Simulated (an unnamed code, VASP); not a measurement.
# SrSnTe3: results and run times by method

The system is a crystal of composition SrSnTe3. A relaxation of cell and atoms at the r²SCAN+rVV10 level (10 atoms, 6×6×2 k mesh) took 5.2 min in the unnamed code, on 4 threads of an Arm Neoverse N1.

Starting cell: 10 atoms, space group Cmcm, edges of 6.568, 6.568 and 11.536 Å, angles of 90°, 90° and 140.4°, 31.75 Å³ per atom. Relaxation of cell and atoms, run with the unnamed code. Settings: plane waves to 500 eV with PAW; a 6×6×2 k mesh; no spin polarisation. r²SCAN+rVV10 took 5.2 min on 4 threads of an Arm Neoverse N1. Result: relaxed volume 32.41 Å³/atom, no gap.

The cell is the same as at the start above. Single point with forces and stress, computed with VASP 6.6.1. Settings: plane waves to 500 eV with PAW (Sn_d, Sr_sv, Te); a 6×6×2 k mesh; no spin polarisation; PBEsol. Result: no gap, pressure 0.1 GPa, largest force 0.005 eV/Å.

The r²SCAN+rVV10 run was launched with `dft run input.yaml --threads 4 --pin off --max-ram 4608MiB --backend cpu --events-out ev --progress --plain --runs-dir out`.

Times are wall-clock times, each measured once on a host shared with other jobs, which makes it rough. The times of the unnamed code are those of a development build of December 2026. Results belong to these settings; their convergence is not shown here.
